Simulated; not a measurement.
# The cost of calculations on C2HLiP

C2HLiP has 5 atoms, and is taken here with a charge of +1 and with spin multiplicity 3, which need not be its ground state. A run at the CCSD(T)/def2-TZVPP level (137 basis functions) needed 54 s, on 1 thread of an Intel Xeon Platinum 8259CL (Cascade Lake).

Neighbour distances: C–P 1.71 Å, C–C 1.25 Å, Li–C 2.22 to 2.34 Å, C–H 1.08 Å. Single points, run with an electronic-structure code. Settings: unrestricted. Each run used 1 thread of an Intel Xeon Platinum 8259CL (Cascade Lake).
- PBE0 (def2-TZVPD, 143 functions; also forces): 9.3 s; energy −425.15343 hartree
- CCSD(T) (def2-TZVPP, 137 functions; 7 frozen orbitals): 54 s; energy −424.75289 hartree, correlation energy −0.47083 hartree

No ratio is drawn from the two times, since the runs differ in settings. ⟨S²⟩ of the unrestricted determinant reaches 2.32, against 2.00 for a pure spin state.

The CCSD(T)/def2-TZVPP run was launched with `dft run input.yaml --threads 1 --pin off --max-ram 2610MiB --events-out events.jsonl --progress --plain --runs-dir runs`.

Times are wall-clock times, each measured once on a host shared with other jobs, which makes it rough. The times of the program are those of a development build of December 2026. Unless noted, its times include a search for a lower state from other starts. The results hold for the settings shown, and need not be converged.
